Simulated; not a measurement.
The cost of calculations on C2F2S

C2F2S has 5 atoms, and is taken here with a charge of +1 and with spin multiplicity 2. A run at the B3LYP/6-31G* level (74 basis functions) took 1.9 s, on 2 threads of an Arm Neoverse V1.

Neighbour distances: C–S 1.83 Å, C–F 1.29 Å, C–C 1.27 Å. Single points, run with an electronic-structure code. Settings: unrestricted. Hardware for each run: 2 threads of an Arm Neoverse V1.

Method     Basis                       Energy (hartree)  Wall time  Notes
PBEsol-D4  def2-TZVPD (200 functions)  −671.81729        6.0 s      also forces
B3LYP      6-31G* (74 functions)       −673.62149        1.9 s

No ratio is drawn from the two times, since the runs differ in settings.

The B3LYP/6-31G* run was launched with:
    dft run in.yaml --threads 2 --pin off --events-out ev --progress --plain --max-ram 4352MiB

Times are wall-clock times, each measured once on a host shared with other jobs, which makes it rough. The program was a development build of December 2026, and later builds may differ in speed. Unless noted, its times include a search for a lower state from other starts. Results belong to these settings; their convergence is not shown here.
